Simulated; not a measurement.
# How long does r²SCAN take for InAlNH4F?

InAlNH4F has 8 atoms, and is taken here as neutral and with spin multiplicity 1. A run at the r²SCAN-D4/def2-SVP level (92 basis functions) took 1.7 s, on 1 thread of an Intel Xeon 6975P-C (Granite Rapids). Every run below took under ten seconds.

Neighbour distances include: In–Al 2.87 Å, In–F 2.46 Å, Al–F 1.76 Å, Al–N 1.78 Å. Single points, computed with an electronic-structure code. Each run used 1 thread of an Intel Xeon 6975P-C (Granite Rapids).

| Method | Basis | Energy (hartree) | HOMO–LUMO gap (eV) | Wall time | Notes |
| --- | --- | --- | --- | --- | --- |
| r²SCAN-D4 | def2-SVP (92 functions) | −589.45415 | 2.99 | 1.7 s | no search from other starts; core potential |
| HF | STO-3G (50 functions) | −6076.00703 | – | 0.44 s |  |

No cost ratio is given, since the runs differ in settings.

The r²SCAN-D4/def2-SVP run was launched with `dft run input.yaml --threads 1 --pin off --max-ram 2610MiB --events-out events.jsonl --progress --plain --runs-dir runs`.

Each time is the wall time of a single run on a host shared with other jobs, which makes it rough. The program was a development build of December 2026, and later builds may differ in speed. Unless noted, its times include a search for a lower state from other starts. The results hold for the settings shown, and need not be converged.
